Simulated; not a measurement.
# Timings for Cu2F2: PBE, PBE0 and more

Cu2F2 has 4 atoms, and is taken here with a charge of +1 and with spin multiplicity 2. A run at the PBE0-D4/def2-TZVP level (152 basis functions) took 10 s, on 4 threads of an Arm Neoverse V2, building on an earlier run. Every run below took under a minute.

Neighbour distances: Cu–Cu 2.36 Å, Cu–F 1.75 to 1.91 Å. Single points, run with an electronic-structure code. Settings: def2-TZVP (152 functions); unrestricted; no search from other starts; started from an earlier run. Each one ran with 4 threads of an Arm Neoverse V2.
- PBE-D4: 5.5 s; energy −3479.86768 hartree
- r²SCAN-D4: 14 s; energy −3480.43124 hartree
- PBE0-D4: 10 s; energy −3479.84756 hartree

No ratio to PBE-D4 is drawn for r²SCAN-D4 or PBE0-D4, because of a start from an earlier run.

The PBE0-D4 run was launched with `dft run in.yaml --threads 4 --pin off --events-out ev --progress --plain --max-ram 3916MiB`.

Each time is the wall time of a single run on a shared host, where other jobs can slow it. The program was a development build of December 2026, and later builds may differ in speed. The results hold for the settings shown, and need not be converged.
